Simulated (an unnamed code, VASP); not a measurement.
# Timings for Li2SnF6: PBEsol and r²SCAN

The system is a crystal of composition Li2SnF6. A relaxation of cell and atoms at the r²SCAN+rVV10 level (9 atoms, 6×6×6 k mesh) finished in 24 s in the unnamed code, on 4 threads of an Arm Neoverse V1.

Starting cell: 9 atoms, space group Fm-3m, edges of 5.589 Å, angles of 60°, 13.71 Å³ per atom. Relaxation of cell and atoms, run with the unnamed code. Settings: plane waves to 500 eV with PAW; a 6×6×6 k mesh; no spin polarisation. r²SCAN+rVV10 took 24 s on 4 threads of an Arm Neoverse V1. Result: relaxed volume 13.23 Å³/atom, gap 5.93 eV.

The cell is the same as at the start above. Single point with forces, stress and fields on a grid, computed with VASP 6.6.1. Settings: plane waves to 750 eV with PAW (F, Li_sv, Sn_d); a 6×6×6 k mesh; no spin polarisation; PBEsol with 1 MPI rank on an Intel Xeon. Result: gap 4.96 eV, pressure 0.4 GPa, largest force 0.132 eV/Å.

The r²SCAN+rVV10 run was launched with `dft run input.yaml --threads 4 --pin off --max-ram 4608MiB --backend cpu --events-out ev --progress --plain --runs-dir out`.

Times are wall-clock times, each measured once on a host shared with other jobs, which makes it rough. The times of the unnamed code are those of a development build of December 2026. Gaps are read on the k mesh, which can miss the band edges. Results belong to these settings; their convergence is not shown here.
